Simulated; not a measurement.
# Al5N4H16: results and run times by method

Al5N4H16 has 25 atoms, and is taken here with a charge of −1 and with spin multiplicity 3, which need not be its ground state. A run at the PBE0-D4/def2-TZVP level (405 basis functions) needed 11 s, on one NVIDIA H100 GPU and 2 threads of an AMD EPYC 7R13 (Zen 3). Every run below took under a minute.

Neighbour distances: Al–N 1.93 to 1.98 Å, Al–H 1.62 to 1.65 Å, N–H 1.03 to 1.04 Å. Single points, computed with an electronic-structure code. Settings: def2-TZVP (405 functions); unrestricted; no search from other starts; density fitting. Hardware for each run: one NVIDIA H100 GPU and 2 threads of an AMD EPYC 7R13 (Zen 3).
- PBE-D4 (started from an earlier run): 6.5 s; energy −1440.17609 hartree
- PBE0-D4: 11 s; energy −1440.29781 hartree

No cost ratio is given, since the runs differ in settings. The highest filled level lies above zero in at least one run, where the extra charge is then held only by the finite basis.

The PBE0-D4 run was launched with `dft run in.yaml --threads 2 --pin off --events-out ev --progress --plain --max-ram 32768MiB --backend cuda --devices 0, --max-vram 18GiB`.

Each time is the wall time of a single run on a host shared with other jobs, which makes it rough. Other jobs may have used the GPU too. The program was a development build of December 2026, and later builds may differ in speed. Results belong to these settings; their convergence is not shown here.
